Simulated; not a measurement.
# CH2ClGaSi: results and run times by method

CH2ClGaSi has 6 atoms, and is taken here as neutral and with spin multiplicity 3, which need not be its ground state. A run at the r²SCAN-D4/def2-SVP level (92 basis functions) needed 4.5 s, on 2 threads of an Arm Neoverse V1.

Neighbour distances include: Ga–Cl 2.16 Å, Ga–Si 2.55 Å, Ga–C 2.43 Å, Si–C 1.89 Å. Single points, run with an electronic-structure code. Settings: unrestricted. Hardware for each run: 2 threads of an Arm Neoverse V1.

| Method | Basis | Energy (hartree) | Wall time | Notes |
| --- | --- | --- | --- | --- |
| r²SCAN-D4 | def2-SVP (92 functions) | −2713.21278 | 4.5 s | no search from other starts |
| HF | STO-3G (43 functions) | −2679.70565 | 4.8 s |  |

No ratio is drawn from the two times, since the runs differ in settings. ⟨S²⟩ of the unrestricted determinant reaches 2.43, against 2.00 for a pure spin state.

The r²SCAN-D4/def2-SVP run was launched with `dft run input.yaml --threads 2 --pin off --max-ram 4350MiB --events-out events.jsonl --progress --plain --runs-dir runs`.

Each time is the wall time of a single run on a shared host, where other jobs can slow it. The times of the program are those of a development build of December 2026. Unless noted, its times include a search for a lower state from other starts. The results hold for the settings shown, and need not be converged.
